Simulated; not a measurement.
# How long does r²SCAN take for Zn2SbN3?

The system is a crystal of composition Zn2SbN3. A relaxation of cell and atoms at the r²SCAN+rVV10 level (12 atoms, 6×6×4 k mesh) needed 77 s, on 4 threads of an Arm Neoverse V2. Every run below took under five minutes.

Starting cell: 12 atoms, space group Cmc2_1, edges of 5.741, 5.741 and 5.392 Å, angles of 90°, 90° and 59.9°, 12.81 Å³ per atom. Relaxation of cell and atoms, run with an electronic-structure code. Settings: plane waves to 500 eV with PAW; a 6×6×4 k mesh; no spin polarisation. r²SCAN+rVV10 took 77 s on 4 threads of an Arm Neoverse V2. Result: relaxed volume 12.79 Å³/atom, gap 0.63 eV.

Starting cell: 12 atoms, space group Cmc2_1, edges of 5.767, 5.767 and 5.406 Å, angles of 90°, 90° and 59.8°, 12.96 Å³ per atom. Relaxation of cell and atoms, run with an electronic-structure code. Settings: plane waves to 420 eV with PAW; a 6×6×4 k mesh; no spin polarisation. PBEsol took 56 s on 4 threads of an Arm Neoverse V2. Result: relaxed volume 12.81 Å³/atom, gap 0.24 eV.

The r²SCAN+rVV10 run was launched with `dft run input.yaml --threads 4 --pin off --max-ram 4608MiB --backend cpu --events-out ev --progress --plain --runs-dir out`.

Each time is the wall time of a single run on a shared host, where other jobs can slow it. The times of the program are those of a development build of December 2026. Gaps are read on the k mesh, which can miss the band edges. Results belong to these settings; their convergence is not shown here.
